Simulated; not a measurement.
# CH3F3Hf at 3 levels of theory: results, times and hardware

CH3F3Hf has 8 atoms, and is taken here as neutral and with spin multiplicity 3, which need not be its ground state. A run at the CCSD(T)/def2-SVP level (103 basis functions) finished in 77 s, on 2 threads of an Arm Neoverse V1. Every run below took under five minutes.

Neighbour distances: Hf–F 1.91 to 1.92 Å, Hf–C 3.06 Å, C–H 1.09 Å. Single points, run with an electronic-structure code. Settings: unrestricted; core potential. Each one ran with 2 threads of an Arm Neoverse V1.
- MP2 (def2-TZVPP, 222 functions; 4 frozen orbitals): 9.6 s; energy −386.96238 hartree, correlation energy −1.20996 hartree
- CCSD(T) (def2-SVP, 103 functions; 4 frozen orbitals): 77 s; energy −386.24527 hartree, correlation energy −0.93443 hartree

No ratio is drawn from the two times, since the runs differ in settings.

Another geometry was used too. Neighbour distances: Hf–F 1.91 Å, Hf–C 2.19 Å, C–H 1.10 Å. Single point, run with an electronic-structure code. Settings: def2-TZVPD (227 functions); unrestricted; core potential. PBE0 took 2.3 min on 2 threads of an Arm Neoverse V1. Result: energy −387.32368 hartree.

The CCSD(T)/def2-SVP run was launched with `dft run input.yaml --threads 2 --pin off --max-ram 5220MiB --events-out events.jsonl --progress --plain --runs-dir runs`.

Times are wall-clock times, each measured once on a host shared with other jobs, which makes it rough. The times of the program are those of a development build of December 2026. Unless noted, its times include a search for a lower state from other starts. Results belong to these settings; their convergence is not shown here.
